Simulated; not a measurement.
# What HF and r²SCAN cost for CHCl2SiSn

CHCl2SiSn (SMILES Cl[Si]1[CH][Cl]->[Sn]1) has 6 atoms, and is taken here as neutral and with spin multiplicity 2. A run at the r²SCAN-D4/def2-SVP level (99 basis functions) took 6.0 s, on 2 threads of an Arm Neoverse V2. Every run below took under ten seconds.

Neighbour distances include: Sn–Cl 2.65 Å, Sn–Si 2.53 Å, Si–Cl 2.03 Å, C–Cl 1.77 Å. Single points, computed with an electronic-structure code. Settings: unrestricted. Hardware for each run: 2 threads of an Arm Neoverse V2.
- r²SCAN-D4 (def2-SVP, 99 functions; no search from other starts; core potential): 6.0 s; energy −1462.45070 hartree
- HF (STO-3G, 60 functions): 4.2 s; energy −7196.00809 hartree

No cost ratio is given, since the runs differ in settings. ⟨S²⟩ of the unrestricted determinant reaches 1.33, against 0.75 for a pure spin state.

The r²SCAN-D4/def2-SVP run was launched with `dft run input.yaml --threads 2 --pin off --max-ram 4350MiB --events-out events.jsonl --progress --plain --runs-dir runs`.

Times are wall-clock times, each measured once on a host shared with other jobs, which makes it rough. The program was a development build of December 2026, and later builds may differ in speed. Unless noted, its times include a search for a lower state from other starts. Results belong to these settings; their convergence is not shown here.
